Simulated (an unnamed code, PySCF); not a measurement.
# The cost of calculations on C5H6O

C5H6O (SMILES C=C1C=COC1) has 12 atoms, and is taken here as neutral and with spin multiplicity 1. A run at the CCSD(T)/def2-SVP level (114 basis functions) took 18 s in the unnamed code, on 2 threads of an Arm Neoverse V2.

Neighbour distances: C–O 1.35 to 1.44 Å, C–C 1.35 to 1.52 Å, C–H 1.09 to 1.10 Å. Single points, run with the unnamed code. Each run used 2 threads of an Arm Neoverse V2.
- MP2 (def2-TZVPP, 270 functions; 6 frozen orbitals): 9.0 s; energy −268.77596 hartree, correlation energy −1.03040 hartree
- CCSD(T) (def2-SVP, 114 functions; 6 frozen orbitals): 18 s; energy −268.36004 hartree, correlation energy −0.91872 hartree

No ratio is drawn from the two times, since the runs differ in settings.

Another geometry was used too. Neighbour distances: C–O 1.35 to 1.43 Å, C–C 1.33 to 1.51 Å, C–H 1.07 to 1.10 Å. NMR calculation with field gradients, run with PySCF 2.14.0 (with in-house routines). Settings: pcSseg-1 (132 functions); density fitting; PBE0. Result: mean C shielding 64.8 ppm, mean H shielding 26.28 ppm, HOMO–LUMO gap 5.42 eV.

Neighbour distances: C–O 1.35 to 1.43 Å, C–C 1.33 to 1.51 Å, C–H 1.07 to 1.10 Å. Single point, computed with the unnamed code. Settings: def2-SVP (114 functions); no search from other starts. r²SCAN-D4 took 2.3 s on 2 threads of an Arm Neoverse V2. Result: energy −268.96077 hartree.

The CCSD(T)/def2-SVP run was launched with `dft run input.yaml --threads 2 --pin off --max-ram 4350MiB --events-out events.jsonl --progress --plain --runs-dir runs`.

Each time is the wall time of a single run on a host shared with other jobs, which makes it rough. The unnamed code was a development build of December 2026, and later builds may differ in speed. Unless noted, its times include a search for a lower state from other starts. Results belong to these settings; their convergence is not shown here.
